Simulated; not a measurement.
# C5H15O5Ta at 11 levels of theory: results, times and hardware

C5H15O5Ta (SMILES C[O][Ta]([O]C)([O]C)([O]C)[O]C) has 26 atoms, and is taken here as neutral and with spin multiplicity 1. A run at the CCSD(T)/def2-TZVPP level (576 basis functions) took 87 s, on one NVIDIA H100 GPU and 11 threads of an AMD EPYC 7R13 (Zen 3). Every run below took under five minutes.

Neighbour distances: Ta–O 1.90 to 1.92 Å, C–O 1.39 to 1.40 Å, C–H 1.09 to 1.10 Å. Single points, computed with an electronic-structure code. Settings: core potential. Each one ran with one NVIDIA H100 GPU and 11 threads of an AMD EPYC 7R13 (Zen 3).

| Method | Basis | Energy (hartree) | Correlation energy (hartree) | HOMO–LUMO gap (eV) | Dipole (D) | Wall time | Notes |
| --- | --- | --- | --- | --- | --- | --- | --- |
| LDA | def2-TZVPP (576 functions) | −628.51048 | – | 4.94 | – | 1.8 s |  |
| BLYP-D4 | def2-TZVPP (576 functions) | −633.02926 | – | 5.03 | – | 2.0 s |  |
| B97M-V | def2-TZVPP (576 functions) | −633.06760 | – | 5.61 | – | 3.0 s |  |
| r²SCAN-D4 | def2-TZVPP (576 functions) | −632.90496 | – | 5.48 | 0.87 | 2.9 s | also forces |
| HSE06-D4 | def2-TZVPP (576 functions) | −632.48876 | – | 6.59 | – | 2.5 s |  |
| PBE0-D4 | def2-TZVPP (576 functions) | −632.52002 | – | 7.38 | – | 1.9 s |  |
| r²SCAN0-D4 | def2-TZVPP (576 functions) | −632.76552 | – | 7.73 | – | 2.3 s |  |
| PBE-QIDH | def2-TZVPP (576 functions) | −632.33984 | – | – | – | 3.3 s | 10 frozen orbitals |
| MP2 | def2-QZVPP (1101 functions) | −631.94538 | −2.68003 | – | – | 5.5 s | 10 frozen orbitals |
| RPA@PBE | def2-TZVPP (576 functions) | −632.96363 | −3.89263 | – | – | 4.4 s | 10 frozen orbitals |
| CCSD(T) | def2-TZVPP (576 functions) | −631.86788 | −2.63013 | – | – | 87 s | 10 frozen orbitals |

No ratio to LDA/def2-TZVPP is drawn for the higher levels, because of different settings or a GPU on a shared host.

The CCSD(T)/def2-TZVPP run was launched with `dft run in.yaml --threads 11 --pin off --events-out ev --progress --plain --max-ram 120832MiB --backend cuda --devices 0, --max-vram 75GiB`.

Times are wall-clock times, each measured once on a host shared with other jobs, which makes it rough. The times of the program are those of a development build of December 2026. Unless noted, its times include a search for a lower state from other starts. The results hold for the settings shown, and need not be converged.
